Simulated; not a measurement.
The cost of calculations on C5H9NO

C5H9NO (SMILES COC(C)(C)C#N) has 16 atoms, and is taken here as neutral and with spin multiplicity 1. A run at the CCSD(T)/def2-TZVPP level (343 basis functions) took 14 s, on one NVIDIA H100 GPU and 2 threads of an AMD EPYC 7R13 (Zen 3). Every run below took under a minute.

Neighbour distances: C–O 1.41 Å, C–N 1.15 Å, C–C 1.48 to 1.53 Å, C–H 1.09 to 1.10 Å. Single points, computed with an electronic-structure code. Hardware for each run: one NVIDIA H100 GPU and 2 threads of an AMD EPYC 7R13 (Zen 3).

Method      Basis                       Energy (hartree)  Correlation energy (hartree)  HOMO–LUMO gap (eV)  Dipole (D)  Wall time  Notes
LDA         def2-TZVPP (343 functions)  −323.20298        –                             5.83                –           3.4 s
BLYP-D4     def2-TZVPP (343 functions)  −325.92409        –                             6.03                –           2.2 s
B97M-V      def2-TZVPP (343 functions)  −325.99854        –                             6.87                –           3.2 s
r²SCAN-D4   def2-TZVPP (343 functions)  −325.83717        –                             6.58                3.42        2.8 s      also forces
HSE06-D4    def2-TZVPP (343 functions)  −325.62775        –                             7.96                –           4.3 s
PBE0-D4     def2-TZVPP (343 functions)  −325.64658        –                             8.75                –           2.0 s
r²SCANh-D4  def2-TZVPP (343 functions)  −325.82083        –                             7.60                –           3.4 s
B2PLYP      def2-TZVPP (343 functions)  −325.75489        –                             –                   –           3.7 s      7 frozen orbitals
MP2         def2-QZVPP (669 functions)  −325.36442        −1.35288                      –                   –           6.5 s      7 frozen orbitals
RPA@PBE     def2-TZVPP (343 functions)  −325.96302        −2.03717                      –                   –           4.6 s      7 frozen orbitals
CCSD(T)     def2-TZVPP (343 functions)  −325.36498        −1.36783                      –                   –           14 s       7 frozen orbitals

No ratio to LDA/def2-TZVPP is drawn for the higher levels, because of different settings or a GPU on a shared host.

The CCSD(T)/def2-TZVPP run was launched with:
    dft run in.yaml --threads 2 --pin off --events-out ev --progress --plain --max-ram 22528MiB --backend cuda --devices 0, --max-vram 18GiB

Each time is the wall time of a single run on a shared host, where other jobs can slow it. Other jobs may have used the GPU too. The times of the program are those of a development build of December 2026. Unless noted, its times include a search for a lower state from other starts. The results hold for the settings shown, and need not be converged.
